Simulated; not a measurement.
C5H9NO: results and run times by method

C5H9NO (SMILES C=C(N)C(=C)OC) has 16 atoms, and is taken here as neutral and with spin multiplicity 1. A run at the CCSD(T)/def2-SVP level (143 basis functions) needed 87 s, on 2 threads of an Intel Xeon at 2.5 GHz (Skylake/Cascade Lake). Every run below took under five minutes.

Neighbour distances include: C–O 1.36 to 1.41 Å, C–N 1.40 Å, C–C 1.36 to 1.49 Å, N–H 1.02 Å. Single points, computed with an electronic-structure code. Each run used 2 threads of an Intel Xeon at 2.5 GHz (Skylake/Cascade Lake).

Method   Basis                       Energy (hartree)  Correlation energy (hartree)  Wall time  Notes
MP2      def2-TZVPP (343 functions)  −325.23185        −1.27200                      40 s       7 frozen orbitals
CCSD(T)  def2-SVP (143 functions)    −324.72292        −1.13162                      87 s       7 frozen orbitals

No ratio is drawn from the two times, since the runs differ in settings.

Another geometry was used too. Neighbour distances include: C–O 1.36 to 1.40 Å, C–N 1.39 Å, C–C 1.33 to 1.48 Å, N–H 1.01 Å. Single point, computed with an electronic-structure code. Settings: def2-SVP (143 functions); no search from other starts. r²SCAN-D4 took 5.1 s on 2 threads of an Intel Xeon at 2.5 GHz (Skylake/Cascade Lake). Result: energy −325.44445 hartree, HOMO–LUMO gap 4.13 eV.

The CCSD(T)/def2-SVP run was launched with:
    dft run input.yaml --threads 2 --pin off --max-ram 5220MiB --events-out events.jsonl --progress --plain --runs-dir runs

Times are wall-clock times, each measured once on a shared host, where other jobs can slow it. The times of the program are those of a development build of December 2026. Unless noted, its times include a search for a lower state from other starts. The results hold for the settings shown, and need not be converged.
